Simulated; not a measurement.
# C3H10SSeSi: results and run times by method

C3H10SSeSi (SMILES CC[SiH](S)[Se]C) has 16 atoms, and is taken here as neutral and with spin multiplicity 1. A run at the CCSD(T)/def2-SVP level (160 basis functions) needed 49 s, on 4 threads of an Arm Neoverse V1. Every run below took under a minute.

Neighbour distances include: Si–Se 2.30 Å, C–Se 1.98 Å, Si–S 2.16 Å, Si–C 1.89 Å. Single points, computed with an electronic-structure code. Each run used 4 threads of an Arm Neoverse V1.
- MP2 (def2-TZVPP, 365 functions; 22 frozen orbitals): 13 s; energy −3206.97633 hartree, correlation energy −1.10930 hartree
- CCSD(T) (def2-SVP, 160 functions; 22 frozen orbitals): 49 s; energy −3206.20225 hartree, correlation energy −1.00563 hartree

No cost ratio is given, since the runs differ in settings.

Another geometry was used too. Neighbour distances include: Si–Se 2.29 Å, C–Se 1.95 Å, Si–S 2.15 Å, Si–C 1.90 Å. Single point, computed with an electronic-structure code. Settings: def2-SVP (160 functions); no search from other starts. r²SCAN-D4 took 2.6 s on 4 threads of an Arm Neoverse V1. Result: energy −3208.90957 hartree.

The CCSD(T)/def2-SVP run was launched with `dft run input.yaml --threads 4 --pin off --max-ram 7830MiB --events-out events.jsonl --progress --plain --runs-dir runs`.

Times are wall-clock times, each measured once on a host shared with other jobs, which makes it rough. The times of the program are those of a development build of December 2026. Unless noted, its times include a search for a lower state from other starts. Results belong to these settings; their convergence is not shown here.
